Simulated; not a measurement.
# How long does CCSD(T) take for CSi6?

CSi6 has 7 atoms, and is taken here with a charge of −1 and with spin multiplicity 2. A run at the CCSD(T)/def2-SVPD level (164 basis functions) took 82 s, on 4 threads of an Arm Neoverse V1, building on an earlier run. Every run below took under five minutes.

Neighbour distances: Si–Si 2.42 to 2.77 Å, Si–C 1.81 to 2.15 Å. Single points, run with an electronic-structure code. Settings: unrestricted; no search from other starts. Hardware for each run: 4 threads of an Arm Neoverse V1.

| Method | Basis | Energy (hartree) | Correlation energy (hartree) | Wall time | Notes |
| --- | --- | --- | --- | --- | --- |
| PBE-D4 | def2-TZVPD (295 functions) | −1774.23103 | – | 12 s | started from an earlier run; also forces |
| revPBE-D4 | def2-TZVPD (295 functions) | −1774.81113 | – | 11 s | started from an earlier run |
| r²SCAN-D4 | def2-TZVPD (295 functions) | −1774.93722 | – | 31 s | started from an earlier run |
| HF | STO-3G (59 functions) | −1750.59134 | – | 0.80 s |  |
| LC-ωPBE | def2-TZVPD (295 functions) | −1774.42869 | – | 37 s | started from an earlier run |
| PBE0-D4 | def2-TZVPD (295 functions) | −1774.36102 | – | 34 s | started from an earlier run |
| PBE-QIDH | def2-TZVPD (295 functions) | −1773.80604 | – | 42 s | 31 frozen orbitals; started from an earlier run |
| MP2 | def2-TZVPD (295 functions) | −1772.24558 | −0.85841 | 24 s | 31 frozen orbitals; started from an earlier run |
| CCSD(T) | def2-SVPD (164 functions) | −1771.56612 | −0.81145 | 82 s | 31 frozen orbitals; started from an earlier run |

No ratio to PBE-D4/def2-TZVPD is drawn for the higher levels, since the runs differ in settings. The highest filled level lies above zero in at least one run, where the extra charge is then held only by the finite basis. ⟨S²⟩ of the unrestricted determinant reaches 1.01, against 0.75 for a pure spin state.

The CCSD(T)/def2-SVPD run was launched with `dft run in.yaml --threads 4 --pin off --events-out ev --progress --plain --max-ram 4787MiB`.

Each time is the wall time of a single run on a shared host, where other jobs can slow it. The times of the program are those of a development build of December 2026. Results belong to these settings; their convergence is not shown here.
